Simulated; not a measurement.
# CH3ClSSi: results and run times by method

CH3ClSSi has 7 atoms, and is taken here with a charge of +1 and with spin multiplicity 2. A run at the B2PLYP/def2-TZVPD level (199 basis functions) took 25 s, on 2 threads of an Arm Neoverse V2.

Neighbour distances include: Si–Cl 2.04 Å, Si–S 2.07 Å, C–S 1.88 Å, Si–C 1.83 Å. Single points, computed with an electronic-structure code. Settings: unrestricted. Hardware for each run: 2 threads of an Arm Neoverse V2.

| Method | Basis | Energy (hartree) | Wall time | Notes |
| --- | --- | --- | --- | --- |
| LDA | 6-31G* (74 functions) | −1183.04876 | 0.95 s | no search from other starts; also forces |
| B2PLYP | def2-TZVPD (199 functions) | −1187.13494 | 25 s | 16 frozen orbitals; density fitting |

No ratio is drawn from the two times, since the runs differ in settings.

The B2PLYP/def2-TZVPD run was launched with `dft run in.yaml --threads 2 --pin off --events-out ev --progress --plain --max-ram 4352MiB`.

Times are wall-clock times, each measured once on a host shared with other jobs, which makes it rough. The times of the program are those of a development build of December 2026. Unless noted, its times include a search for a lower state from other starts. Results belong to these settings; their convergence is not shown here.
